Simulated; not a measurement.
# Timings for Zr3W: PBE and r²SCAN

The system is a crystal of composition Zr3W. A run at the r²SCAN level (8 atoms, 6×6×8 k mesh) took 2.5 min, on 1 thread of an Intel Xeon at 2.5 GHz (Skylake/Cascade Lake). Every run below took under ten minutes.

Cell: 8 atoms, space group Cmcm, edges of 6.092, 6.092 and 4.682 Å, angles of 90°, 90° and 106.4°, 20.83 Å³ per atom. Single points with forces and stress, computed with an electronic-structure code. Settings: a 6×6×8 k mesh; no spin polarisation. Hardware for each run: 1 thread of an Intel Xeon at 2.5 GHz (Skylake/Cascade Lake).
- PBE (plane waves to 420 eV with PAW; also bands on a path, DOS, Bader charges, populations and fields on a grid): 7.0 min; no gap, pressure 0.0 GPa, largest force 0.003 eV/Å
- r²SCAN (plane waves to 500 eV with PAW): 2.5 min; no gap, pressure −0.3 GPa, largest force 0.087 eV/Å

No cost ratio is given, since the runs differ in settings.

The r²SCAN run was launched with `dft run input.yaml --threads 1 --pin off --max-ram 2560MiB --backend cpu --events-out ev --progress --plain --runs-dir out`.

Times are wall-clock times, each measured once on a shared host, where other jobs can slow it. The program was a development build of December 2026, and later builds may differ in speed. Results belong to these settings; their convergence is not shown here.
